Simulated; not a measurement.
# Timings for MgCrGe2O6: PBE and r²SCAN

The system is a crystal of composition MgCrGe2O6. A run at the r²SCAN level (20 atoms, 5×5×6 k mesh) took 4.7 min, on 1 thread of an Arm Neoverse V1.

Cell: 20 atoms, space group C2/c, edges of 6.668, 6.668 and 5.313 Å, angles of 95.6°, 95.6° and 85.1°, 11.67 Å³ per atom. Single points with forces, stress, populations and field gradients, computed with an electronic-structure code. Settings: a 5×5×6 k mesh; no spin polarisation. Each run used 1 thread of an Arm Neoverse V1.

| Method | Basis | Gap (eV) | Pressure (GPa) | Largest force (eV/Å) | Wall time |
| --- | --- | --- | --- | --- | --- |
| PBE | PAW, 420 eV | none | −3.8 | 1.559 | 2.3 min |
| r²SCAN | PAW, 500 eV | none | −10.5 | 1.045 | 4.7 min |

No ratio is drawn from the two times, since the runs differ in settings. The forces show that the atoms are well away from equilibrium.

The r²SCAN run was launched with `dft run input.yaml --threads 1 --pin off --max-ram 2560MiB --backend cpu --events-out ev --progress --plain --runs-dir out`.

Each time is the wall time of a single run on a shared host, where other jobs can slow it. The times of the program are those of a development build of December 2026. Results belong to these settings; their convergence is not shown here.
